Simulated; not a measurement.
# Si2H6S: results and run times by method

Si2H6S has 9 atoms, and is taken here as neutral and with spin multiplicity 1. A run at the CCSD(T)/def2-TZVPP level (210 basis functions) finished in 76 s, on 2 threads of an Intel Xeon at 2.5 GHz. Every run below took under five minutes.

Neighbour distances: Si–S 2.15 Å, S–H 1.34 Å, Si–H 1.48 to 1.52 Å. No bond of normal length joins SiH4 and SiH2S, which come within 2.00 Å. Single points, computed with an electronic-structure code. Settings: def2-TZVPP (210 functions). Each run used 2 threads of an Intel Xeon at 2.5 GHz.

| Method | Energy (hartree) | Correlation energy (hartree) | HOMO–LUMO gap (eV) | Wall time | Notes |
| --- | --- | --- | --- | --- | --- |
| PBE-D4 | −980.29706 | – | – | 4.3 s |  |
| r²SCAN-D4 | −980.68600 | – | – | 8.5 s |  |
| B3LYP-D4 | −980.85198 | – | – | 7.0 s |  |
| PBE0-D4 | −980.38752 | – | 4.90 | 7.5 s |  |
| ωB97M-V | −980.68807 | – | – | 18 s |  |
| CCSD(T) | −979.39709 | −0.52212 | – | 76 s | 15 frozen orbitals |

On like hardware and at like settings, r²SCAN-D4 took about 2.0 times as long as PBE-D4, ωB97M-V about 4.1 times and CCSD(T) about 18 times.

The CCSD(T) run was launched with `dft run in.yaml --threads 2 --pin off --events-out ev --progress --plain --max-ram 4352MiB`.

Times are wall-clock times, each measured once on a shared host, where other jobs can slow it. The program was a development build of December 2026, and later builds may differ in speed. Unless noted, its times include a search for a lower state from other starts. The results hold for the settings shown, and need not be converged.
